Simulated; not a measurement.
# GaNO2: results and run times by method

GaNO2 (SMILES [O]1[N]2=[O]->[Ga]<-21) has 4 atoms, and is taken here as neutral and with spin multiplicity 3, which need not be its ground state. A run at the CCSD(T)/def2-TZVPP level (141 basis functions) took 89 s, on 1 thread of an Arm Neoverse V2. Every run below took under five minutes.

Neighbour distances: Ga–O 2.02 Å, Ga–N 2.36 Å, N–O 1.29 Å. Single points, run with an electronic-structure code. Settings: unrestricted. Hardware for each run: 1 thread of an Arm Neoverse V2.
- r²SCAN-D4 (def2-SVP, 74 functions; no search from other starts): 2.9 s; energy −2129.42949 hartree
- HF (STO-3G, 33 functions): 5.7 s; energy −2102.35366 hartree

No cost ratio is given, since the runs differ in settings. ⟨S²⟩ of the unrestricted determinant reaches 2.31, against 2.00 for a pure spin state.

Another geometry was used too. Neighbour distances: Ga–O 1.99 Å, Ga–N 2.39 Å, N–O 1.31 Å. Single point, computed with an electronic-structure code. Settings: def2-TZVPP (141 functions); unrestricted. CCSD(T) (12 frozen orbitals) took 89 s on 1 thread of an Arm Neoverse V2. Result: energy −2128.26983 hartree, correlation energy −0.88520 hartree.

The CCSD(T)/def2-TZVPP run was launched with `dft run input.yaml --threads 1 --pin off --max-ram 2610MiB --events-out events.jsonl --progress --plain --runs-dir runs`.

Times are wall-clock times, each measured once on a shared host, where other jobs can slow it. The times of the program are those of a development build of December 2026. Unless noted, its times include a search for a lower state from other starts. The results hold for the settings shown, and need not be converged.
